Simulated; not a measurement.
# What PBE and CCSD(T) cost for C3H6N

C3H6N has 10 atoms, and is taken here with a charge of +1 and with spin multiplicity 1. A run at the CCSD(T)/def2-TZVPP level (208 basis functions) needed 25 s, on 2 threads of an AMD EPYC 9R45 (Zen 5).

Neighbour distances: C–N 1.31 to 1.39 Å, C–C 1.38 Å, C–H 1.09 to 1.11 Å. Single points, run with an electronic-structure code. Settings: def2-TZVPP (208 functions). Hardware for each run: 2 threads of an AMD EPYC 9R45 (Zen 5).

| Method | Energy (hartree) | Correlation energy (hartree) | HOMO–LUMO gap (eV) | Wall time | Notes |
| --- | --- | --- | --- | --- | --- |
| PBE-D4 | −172.14757 | – | – | 1.0 s |  |
| r²SCAN-D4 | −172.26245 | – | – | 1.5 s |  |
| B3LYP-D4 | −172.38305 | – | – | 1.0 s |  |
| PBE0-D4 | −172.15759 | – | 3.82 | 1.1 s |  |
| ωB97M-V | −172.27994 | – | – | 2.9 s |  |
| CCSD(T) | −171.99105 | −0.72899 | – | 25 s | 4 frozen orbitals |

At the same numerical settings on the same kind of machine, r²SCAN-D4 took about 1.5 times as long as PBE-D4, ωB97M-V about 2.9 times and CCSD(T) about 25 times.

The CCSD(T) run was launched with `dft run in.yaml --threads 2 --pin off --events-out ev --progress --plain --max-ram 4352MiB`.

Each time is the wall time of a single run on a host shared with other jobs, which makes it rough. The times of the program are those of a development build of December 2026. Unless noted, its times include a search for a lower state from other starts. The results hold for the settings shown, and need not be converged.
